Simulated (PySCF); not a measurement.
# C6H10FN at 3 levels of theory: results, times and hardware

C6H10FN (SMILES FC1CC2CNCC12) has 18 atoms, and is taken here as neutral and with spin multiplicity 1. An NMR calculation at the PBE0/pcSseg-1 level (186 basis functions) took 23 s in PySCF, on 1 thread of an Arm Neoverse V2. Every run below took under a minute.

Neighbour distances include: C–F 1.37 Å, C–N 1.46 Å, C–C 1.53 to 1.55 Å, N–H 1.02 Å. NMR calculations, run with PySCF 2.14.0 (with in-house routines). Settings: density fitting.

| Method | Basis | Mean C shielding (ppm) | Mean H shielding (ppm) | HOMO–LUMO gap (eV) | Wall time | Hardware | Notes |
| --- | --- | --- | --- | --- | --- | --- | --- |
| PBE0 | pcSseg-1 (186 functions) | 131.7 | 29.07 | 7.90 | 23 s | 1 thread, Arm Neoverse V2 | also field gradients |
| X3LYP | 6-311G** (204 functions) | 129.0 | 29.54 | 7.35 | 30 s | 1 thread, Arm Neoverse V1 |  |
| ωB97X-D | pcSseg-1 (186 functions) | 132.2 | 29.23 | 11.64 | 38 s | 1 thread, Arm Neoverse V1 |  |

No ratio to PBE0/pcSseg-1 is drawn for X3LYP/6-311G** or ωB97X-D/pcSseg-1, since the runs differ in hardware and settings.

Each time is the wall time of a single run on a host shared with other jobs, which makes it rough. Results belong to these settings; their convergence is not shown here.
